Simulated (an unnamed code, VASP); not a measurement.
# How long does HSE06 take for ZnSnN2?

The system is a crystal of composition ZnSnN2. A run at the HSE06 level (4 atoms, 6×6×4 k mesh) finished in 3.0 min in the unnamed code, on 2 threads of an Arm Neoverse N1.

Cell: 4 atoms, space group P3m1, edges of 3.388, 3.388 and 5.465 Å, angles of 90°, 90° and 120°, 13.58 Å³ per atom. Single points with forces and stress, computed with the unnamed code. Settings: no spin polarisation.

| Method | Basis | k mesh | Gap (eV) | Pressure (GPa) | Largest force (eV/Å) | Wall time | Hardware | Notes |
| --- | --- | --- | --- | --- | --- | --- | --- | --- |
| PBE | PAW, 420 eV | 6×6×4 | none | 4.7 | 0.207 | 1.3 s | 4 threads, Arm Neoverse V1 |  |
| r²SCAN | PAW, 500 eV | 12×12×6 | none | 0.0 | 0.003 | 37 s | 2 threads, Arm Neoverse N1 | also bands on a path and fields on a grid |
| HSE06 | PAW, 420 eV | 6×6×4 | none | −0.5 | 0.312 | 3.0 min | 2 threads, Arm Neoverse N1 | also bands on a path |
| PBE0 | PAW, 420 eV | 6×6×4 | 0.48 | −0.8 | 0.350 | 3.0 min | 2 threads, Arm Neoverse N1 | also fields on a grid |

No ratio to PBE is drawn for r²SCAN, HSE06 or PBE0, since the runs differ in hardware and settings. PBE0 gives a gap of 0.48 eV where PBE gives none.

Starting cell: 4 atoms, space group P3m1, edges of 3.422, 3.422 and 5.537 Å, angles of 90°, 90° and 120°, 14.04 Å³ per atom. Relaxations of cell and atoms, computed with VASP 6.6.1. Settings: a 12×12×4 k mesh; no spin polarisation.

| Method | Basis | Relaxed volume (Å³/atom) | Gap (eV) | Hardware |
| --- | --- | --- | --- | --- |
| LDA | PAW (N, Sn_d, Zn), 600 eV | 13.15 | none | 1 MPI rank, Intel Xeon |
| r²SCAN | PAW (N, Sn_d, Zn), 660 eV | 13.64 | none | 1 MPI rank, AMD EPYC (Zen 5) |

Starting cell: 4 atoms, space group P3m1, edges of 3.388, 3.388 and 5.465 Å, angles of 90°, 90° and 120°, 13.58 Å³ per atom. Relaxation of cell and atoms, run with the unnamed code. Settings: plane waves to 420 eV with PAW; a 6×6×4 k mesh; no spin polarisation. HSE06 took 7.3 min on 2 threads of an Arm Neoverse N1. Result: relaxed volume 13.58 Å³/atom, no gap.

The HSE06 (single point) run was launched with `dft run input.yaml --threads 2 --pin off --max-ram 2211MiB --backend cpu --events-out ev --progress --plain --runs-dir out`.

Times are wall-clock times, each measured once on a shared host, where other jobs can slow it. The unnamed code was a development build of December 2026, and later builds may differ in speed. Gaps are read on the k mesh, which can miss the band edges. The results hold for the settings shown, and need not be converged.
